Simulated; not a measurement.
# What PBEsol and r²SCAN cost for SrBrCl

The system is a crystal of composition SrBrCl. A relaxation of cell and atoms at the r²SCAN+rVV10 level (6 atoms, 6×6×2 k mesh) took 2.8 min, on 2 threads of an Arm Neoverse N1. Every run below took under five minutes.

Starting cell: 6 atoms, space group P6_3mc, edges of 4.473, 4.473 and 11.854 Å, angles of 90°, 90° and 120°, 34.23 Å³ per atom. Relaxation of cell and atoms, run with an electronic-structure code. Settings: plane waves to 500 eV with PAW; a 6×6×2 k mesh; no spin polarisation. r²SCAN+rVV10 took 2.8 min on 2 threads of an Arm Neoverse N1. Result: relaxed volume 33.26 Å³/atom, gap 5.19 eV.

Starting cell: 6 atoms, space group P1, edges of 4.460, 4.400 and 11.930 Å, angles of 89.3°, 90° and 119.6°, 33.93 Å³ per atom. Relaxation of cell and atoms, run with an electronic-structure code. Further output: fields on a grid. Settings: plane waves to 420 eV with PAW; a 6×6×2 k mesh; no spin polarisation. PBEsol took 1.8 min on 2 threads of an Arm Neoverse N1. Result: relaxed volume 34.37 Å³/atom, gap 4.68 eV.

The r²SCAN+rVV10 run was launched with `dft run input.yaml --threads 2 --pin off --max-ram 2211MiB --backend cpu --events-out ev --progress --plain --runs-dir out`.

Times are wall-clock times, each measured once on a host shared with other jobs, which makes it rough. The times of the program are those of a development build of December 2026. Gaps are read on the k mesh, which can miss the band edges. The results hold for the settings shown, and need not be converged.
